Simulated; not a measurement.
# What HF and r²SCAN cost for SnSiNH3

SnSiNH3 (SMILES N[Si]#[SnH]) has 6 atoms, and is taken here as neutral and with spin multiplicity 1. A run at the r²SCAN-D4/def2-SVP level (73 basis functions) took 1.3 s, on 2 threads of an Arm Neoverse V1.

Neighbour distances: Sn–Si 2.64 Å, Si–N 1.73 Å, Sn–H 1.86 Å, N–H 1.01 Å. Single points, run with an electronic-structure code. Each one ran with 2 threads of an Arm Neoverse V1.
- r²SCAN-D4 (def2-SVP, 73 functions; no search from other starts; core potential): 1.3 s; energy −560.19071 hartree
- HF (STO-3G, 44 functions): 0.34 s; energy −6304.28549 hartree

No ratio is drawn from the two times, since the runs differ in settings.

The r²SCAN-D4/def2-SVP run was launched with `dft run input.yaml --threads 2 --pin off --max-ram 4350MiB --events-out events.jsonl --progress --plain --runs-dir runs`.

Times are wall-clock times, each measured once on a host shared with other jobs, which makes it rough. The program was a development build of December 2026, and later builds may differ in speed. Unless noted, its times include a search for a lower state from other starts. The results hold for the settings shown, and need not be converged.
